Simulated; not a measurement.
The cost of calculations on CH4Si2

CH4Si2 (SMILES [SiH]=C[SiH2+]) has 7 atoms, and is taken here with a charge of +1 and with spin multiplicity 2. A run at the CCSD(T)/def2-SVP level (70 basis functions) needed 1.7 s, on 2 threads of an Intel Xeon 6975P-C (Granite Rapids). Every run below took under ten seconds.

Neighbour distances: Si–C 1.75 to 1.76 Å, Si–H 1.47 to 1.49 Å, C–H 1.09 Å. Single points, run with an electronic-structure code. Settings: unrestricted. Each one ran with 2 threads of an Intel Xeon 6975P-C (Granite Rapids).

Method   Basis                       Energy (hartree)  Correlation energy (hartree)  Wall time  Notes
MP2      def2-TZVPP (171 functions)  −618.10393        −0.34925                      3.3 s      11 frozen orbitals
CCSD(T)  def2-SVP (70 functions)     −617.84207        −0.33606                      1.7 s      11 frozen orbitals

No ratio is drawn from the two times, since the runs differ in settings.

Another geometry was used too. Neighbour distances: Si–C 1.81 Å, Si–H 1.45 to 1.46 Å, C–H 1.09 Å. Single point, computed with an electronic-structure code. Settings: def2-SVP (70 functions); unrestricted; no search from other starts. r²SCAN-D4 took 1.0 s on 2 threads of an Intel Xeon 6975P-C (Granite Rapids). Result: energy −618.81506 hartree.

The CCSD(T)/def2-SVP run was launched with:
    dft run input.yaml --threads 2 --pin off --max-ram 4350MiB --events-out events.jsonl --progress --plain --runs-dir runs

Times are wall-clock times, each measured once on a shared host, where other jobs can slow it. The program was a development build of December 2026, and later builds may differ in speed. Unless noted, its times include a search for a lower state from other starts. The results hold for the settings shown, and need not be converged.
